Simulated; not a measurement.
# How long does r²SCAN take for GeSiH3Br?

GeSiH3Br has 6 atoms, and is taken here as neutral and with spin multiplicity 1. A run at the r²SCAN-D4/def2-SVP level (97 basis functions) needed 1.6 s, on 2 threads of an Intel Xeon Platinum 8259CL (Cascade Lake). Every run below took under ten seconds.

Neighbour distances: Ge–Br 2.39 Å, Si–Br 2.77 Å, Ge–H 1.67 Å, Si–H 1.50 to 1.56 Å. Single points, computed with an electronic-structure code. Each one ran with 2 threads of an Intel Xeon Platinum 8259CL (Cascade Lake).
- r²SCAN-D4 (def2-SVP, 97 functions; no search from other starts): 1.6 s; energy −4941.71078 hartree, HOMO–LUMO gap 2.97 eV
- HF (STO-3G, 48 functions): 0.42 s; energy −4883.68063 hartree

No cost ratio is given, since the runs differ in settings.

The r²SCAN-D4/def2-SVP run was launched with `dft run input.yaml --threads 2 --pin off --max-ram 4350MiB --events-out events.jsonl --progress --plain --runs-dir runs`.

Each time is the wall time of a single run on a shared host, where other jobs can slow it. The times of the program are those of a development build of December 2026. Unless noted, its times include a search for a lower state from other starts. Results belong to these settings; their convergence is not shown here.
